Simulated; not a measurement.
# SnSi63C64: results and run times by method

The system is a supercell of composition SnSi63C64 with a charge of −1 per cell. A run at the HSE06 level (128 atoms, 1×1×1 shifted k mesh) needed 89 s, on one NVIDIA H100 GPU and 4 threads of an AMD EPYC 7R13 (Zen 3), building on an earlier run. Every run below took under five minutes.

Cell: 128 atoms, edges of 12.388 Å, angles of 60°, 10.50 Å³ per atom. Single points with forces, run with an electronic-structure code. Settings: spin-polarised; total moment held. Each run used one NVIDIA H100 GPU and 4 threads of an AMD EPYC 7R13 (Zen 3).

| Method | Basis | k mesh | Gap (eV) | Largest force (eV/Å) | Net moment (μB) | Wall time | Notes |
| --- | --- | --- | --- | --- | --- | --- | --- |
| PBE | PAW (an earlier set), 420 eV | 2×2×2 shifted | none | 0.205 | 1.00 | 39 s | started from an earlier run; also populations, field gradients and analysis of states |
| r²SCAN | PAW (an earlier set), 500 eV | 2×2×2 shifted | none | 0.226 | 1.00 | 18 s |  |
| HSE06 | PAW (an earlier set), 420 eV | 1×1×1 shifted | – | 0.170 | – | 89 s | started from an earlier run; also populations, field gradients and analysis of states |

No ratio to PBE is drawn for r²SCAN or HSE06, since the runs differ in settings. At one k point in this cell, the results of HSE06 may be off.

Each time is the wall time of a single run on a shared host, where other jobs can slow it. Other jobs may have used the GPU too. The times of the program are those of a development build of December 2026. With spin, its times can include a search for a lower state. Results belong to these settings; their convergence is not shown here.
